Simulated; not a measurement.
# The cost of calculations on CdTe

The system is a periodic cell of composition CdTe. A run at the HSE06 level (4 atoms, 6×4×6 k mesh) took 42 s, on 4 threads of an Intel Xeon 6975P-C (Granite Rapids). Every run below took under a minute.

Cell: 4 atoms, edges of 4.582, 6.480 and 4.628 Å, angles of 90°, 34.35 Å³ per atom. Single points, run with an electronic-structure code. Settings: plane waves to 420 eV with PAW; a 6×4×6 k mesh; no spin polarisation. Each run used 4 threads of an Intel Xeon 6975P-C (Granite Rapids).

| Method | Gap (eV) | Wall time | Notes |
| --- | --- | --- | --- |
| PBE | 0.73 | 2.6 s | also fields on a grid |
| HSE06 | 1.59 | 42 s |  |

No ratio is drawn from the two times, since the runs differ in settings. From PBE to HSE06 the gap goes from 0.73 to 1.59 eV.

The HSE06 run was launched with `dft run input.yaml --threads 4 --pin off --max-ram 11264MiB --backend cpu --events-out ev --progress --plain --runs-dir out`.

Each time is the wall time of a single run on a shared host, where other jobs can slow it. The program was a development build of December 2026, and later builds may differ in speed. Gaps are read on the k mesh, which can miss the band edges. Results belong to these settings; their convergence is not shown here.
